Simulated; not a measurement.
Timings for C5H6O2Se: HF and r²SCAN

C5H6O2Se (SMILES CC(=O)C[Se]C=C=O) has 14 atoms, and is taken here as neutral and with spin multiplicity 1. A run at the r²SCAN-D4/def2-SVP level (160 basis functions) needed 2.0 s, on 4 threads of an Intel Xeon Platinum 8259CL (Cascade Lake). Every run below took under ten seconds.

Neighbour distances: C–Se 1.91 to 2.00 Å, C–O 1.16 to 1.21 Å, C–C 1.30 to 1.50 Å, C–H 1.07 to 1.09 Å. Single points, run with an electronic-structure code. Each one ran with 4 threads of an Intel Xeon Platinum 8259CL (Cascade Lake).

Method     Basis                     Energy (hartree)  Wall time  Notes
r²SCAN-D4  def2-SVP (160 functions)  −2745.36430       2.0 s      no search from other starts
HF         STO-3G (59 functions)     −2711.67283       0.44 s

No ratio is drawn from the two times, since the runs differ in settings.

The r²SCAN-D4/def2-SVP run was launched with:
    dft run input.yaml --threads 4 --pin off --max-ram 7830MiB --events-out events.jsonl --progress --plain --runs-dir runs

Each time is the wall time of a single run on a shared host, where other jobs can slow it. The program was a development build of December 2026, and later builds may differ in speed. Unless noted, its times include a search for a lower state from other starts. The results hold for the settings shown, and need not be converged.
